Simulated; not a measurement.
# What PBE and PBE0 cost for Al7F6

Al7F6 has 13 atoms, and is taken here with a charge of +1 and with spin multiplicity 1. A run at the PBE0-D4/def2-TZVP level (445 basis functions) needed 30 s, on 4 threads of an Arm Neoverse V2. Every run below took under a minute.

Neighbour distances: Al–Al 2.73 to 2.92 Å, Al–F 1.81 to 2.05 Å. Single points, computed with an electronic-structure code. Settings: def2-TZVP (445 functions); no search from other starts. Hardware for each run: 4 threads of an Arm Neoverse V2.
- PBE-D4 (started from an earlier run): 12 s; energy −2295.16453 hartree, HOMO–LUMO gap 0.15 eV
- B97M-V (started from an earlier run): 46 s; energy −2296.00571 hartree, HOMO–LUMO gap 0.18 eV
- PBE0-D4: 30 s; energy −2295.27571 hartree, HOMO–LUMO gap 1.33 eV

No ratio to PBE-D4 is drawn for B97M-V or PBE0-D4, because of different settings or a start from an earlier run.

The PBE0-D4 run was launched with `dft run in.yaml --threads 4 --pin off --events-out ev --progress --plain --max-ram 6963MiB`.

Each time is the wall time of a single run on a host shared with other jobs, which makes it rough. The times of the program are those of a development build of December 2026. Results belong to these settings; their convergence is not shown here.
